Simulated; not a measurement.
Eu2FeH6: results and run times by method

The system is a crystal of composition Eu2FeH6. A relaxation of cell and atoms at the r²SCAN level (9 atoms, 10×10×10 k mesh) needed 3.8 min, on 1 thread of an Intel Xeon Platinum 8375C (Ice Lake). Every run below took under five minutes.

Starting cell: 9 atoms, space group Fm-3m, edges of 5.140 Å, angles of 60°, 10.67 Å³ per atom. Relaxations of cell and atoms, computed with an electronic-structure code. Further output: populations. Settings: a 10×10×10 k mesh; spin-polarised.

Method  Basis        Relaxed volume (Å³/atom)  Gap (eV)  Net moment (μB)  Wall time  Hardware
PBE     PAW, 420 eV  10.65                     none      14.00            2.2 min    1 thread, Arm Neoverse V2
r²SCAN  PAW, 500 eV  10.65                     none      14.00            3.8 min    1 thread, Intel Xeon Platinum 8375C (Ice Lake)

No ratio is drawn from the two times, since the runs differ in hardware and settings.

The r²SCAN run was launched with:
    dft run input.yaml --threads 1 --pin off --max-ram 2560MiB --backend cpu --events-out ev --progress --plain --runs-dir out

Each time is the wall time of a single run on a host shared with other jobs, which makes it rough. The program was a development build of December 2026, and later builds may differ in speed. With spin, its times can include a search for a lower state. Some runs may not have reached the lowest state. Results belong to these settings; their convergence is not shown here.
